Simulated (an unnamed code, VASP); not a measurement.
# What r²SCAN cost for Zr3SiO8

The system is a crystal of composition Zr3SiO8. A relaxation of cell and atoms at the r²SCAN level (12 atoms, 6×6×4 k mesh) finished in 3.7 min in the unnamed code, on 2 threads of an Arm Neoverse V2.

Starting cell: 12 atoms, space group P-42m, edges of 4.819, 4.819 and 5.967 Å, angles of 90°, 11.55 Å³ per atom. Relaxation of cell and atoms, run with the unnamed code. Settings: plane waves to 500 eV with PAW; a 6×6×4 k mesh; no spin polarisation. r²SCAN took 3.7 min on 2 threads of an Arm Neoverse V2. Result: relaxed volume 10.59 Å³/atom, gap 4.40 eV.

Starting cell: 12 atoms, space group P-42m, edges of 4.844, 4.844 and 6.350 Å, angles of 90°, 12.41 Å³ per atom. Relaxation of cell and atoms, computed with VASP 6.6.1. Settings: plane waves to 600 eV with PAW (O, Si, Zr_sv); a 6×6×4 k mesh; no spin polarisation; PBE, with 1 MPI rank on a virtual AMD Turin. Result: relaxed volume 10.79 Å³/atom, gap 3.84 eV.

A busy host probably lengthened the run of PBE.

The r²SCAN run was launched with `dft run input.yaml --threads 2 --pin off --max-ram 5120MiB --backend cpu --events-out ev --progress --plain --runs-dir out`.

Times are wall-clock times, each measured once on a shared host, where other jobs can slow it. The times of the unnamed code are those of a development build of December 2026. Gaps are read on the k mesh, which can miss the band edges. The results hold for the settings shown, and need not be converged.
